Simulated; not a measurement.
# The cost of calculations on CH7NOSi3

CH7NOSi3 (SMILES N#C[SiH](O)[SiH2][SiH3]) has 13 atoms, and is taken here as neutral and with spin multiplicity 1. A run at the CCSD(T)/def2-SVP level (131 basis functions) took 7.2 s, on 2 threads of an Intel Xeon 6975P-C (Granite Rapids). Every run below took under ten seconds.

Neighbour distances include: Si–Si 2.34 to 2.35 Å, Si–O 1.66 Å, Si–C 1.87 Å, C–N 1.16 Å. Single points, run with an electronic-structure code. Each run used 2 threads of an Intel Xeon 6975P-C (Granite Rapids).
- MP2 (def2-TZVPP, 317 functions; 18 frozen orbitals): 7.8 s; energy −1039.14866 hartree, correlation energy −0.94400 hartree
- CCSD(T) (def2-SVP, 131 functions; 18 frozen orbitals): 7.2 s; energy −1038.53295 hartree, correlation energy −0.84871 hartree

No ratio is drawn from the two times, since the runs differ in settings.

Another geometry was used too. Neighbour distances include: Si–Si 2.31 to 2.32 Å, Si–O 1.63 Å, Si–C 1.88 Å, C–N 1.15 Å. Single point, run with an electronic-structure code. Settings: def2-SVP (131 functions); no search from other starts. r²SCAN-D4 took 1.4 s on 2 threads of an Intel Xeon 6975P-C (Granite Rapids). Result: energy −1040.21116 hartree, HOMO–LUMO gap 5.86 eV.

The CCSD(T)/def2-SVP run was launched with `dft run input.yaml --threads 2 --pin off --max-ram 5220MiB --events-out events.jsonl --progress --plain --runs-dir runs`.

Times are wall-clock times, each measured once on a host shared with other jobs, which makes it rough. The program was a development build of December 2026, and later builds may differ in speed. Unless noted, its times include a search for a lower state from other starts. Results belong to these settings; their convergence is not shown here.
